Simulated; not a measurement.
# How long does r²SCAN take for CH4BISi?

CH4BISi (SMILES C=[BH-][SiH+]I) has 8 atoms, and is taken here as neutral and with spin multiplicity 1. A run at the r²SCAN-D4/def2-SVP level (92 basis functions) finished in 4.8 s, on 1 thread of an Intel Xeon at 2.5 GHz (Skylake/Cascade Lake). Every run below took under ten seconds.

Neighbour distances include: Si–I 2.49 Å, B–Si 1.90 Å, B–C 1.45 Å, Si–H 1.47 Å. Single points, run with an electronic-structure code. Each run used 1 thread of an Intel Xeon at 2.5 GHz (Skylake/Cascade Lake).

| Method | Basis | Energy (hartree) | Wall time | Notes |
| --- | --- | --- | --- | --- |
| r²SCAN-D4 | def2-SVP (92 functions) | −652.41885 | 4.8 s | no search from other starts; core potential |
| HF | STO-3G (50 functions) | −7200.31931 | 1.6 s |  |

No ratio is drawn from the two times, since the runs differ in settings.

The r²SCAN-D4/def2-SVP run was launched with `dft run input.yaml --threads 1 --pin off --max-ram 2610MiB --events-out events.jsonl --progress --plain --runs-dir runs`.

Times are wall-clock times, each measured once on a host shared with other jobs, which makes it rough. The times of the program are those of a development build of December 2026. Unless noted, its times include a search for a lower state from other starts. Results belong to these settings; their convergence is not shown here.
